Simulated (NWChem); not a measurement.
# BSiCl2F3: results and run times by method

BSiCl2F3 (SMILES F[Si](F)(F)B(Cl)Cl) has 7 atoms, and is taken here as neutral and with spin multiplicity 1. A run at the B3LYP/6-31G* level (117 basis functions) needed 85 s in NWChem, on 1 thread of an Intel Xeon Platinum 8175M (Skylake).

Neighbour distances: Si–F 1.58 Å, B–Cl 1.73 Å, B–Si 2.01 Å. Single points with forces, run with NWChem 7.3.0.

| Method | Basis | Energy (hartree) | HOMO–LUMO gap (eV) | Dipole (D) | Wall time | Hardware | Notes |
| --- | --- | --- | --- | --- | --- | --- | --- |
| PBE | cc-pVDZ (110 functions) | −1533.68896 | – | 1.61 | 1.8 min | 1 thread, Intel Xeon Platinum 8488C (Sapphire Rapids) |  |
| HF | 3-21G (75 functions) | −1523.51270 | 12.93 | 1.42 | 14 s | 1 thread, Intel Xeon Platinum 8175M (Skylake) |  |
| B3LYP | 6-31G* (117 functions) | −1534.52865 | – | 1.39 | 85 s | 1 thread, Intel Xeon Platinum 8175M (Skylake) | Cartesian functions |
| PBE0 | def2-SVP (110 functions) | −1533.16210 | 6.40 | 1.66 | 20 s | 1 thread, Intel Xeon Platinum 8375C (Ice Lake) |  |

No ratio to PBE/cc-pVDZ is drawn for B3LYP/6-31G* or PBE0/def2-SVP, since the runs differ in hardware and settings.

The B3LYP/6-31G* run was launched with `nwchem bcl2f3si.nw > bcl2f3si.out`.

Each time is the wall time of a single run on a host shared with other jobs, which makes it rough. The results hold for the settings shown, and need not be converged.
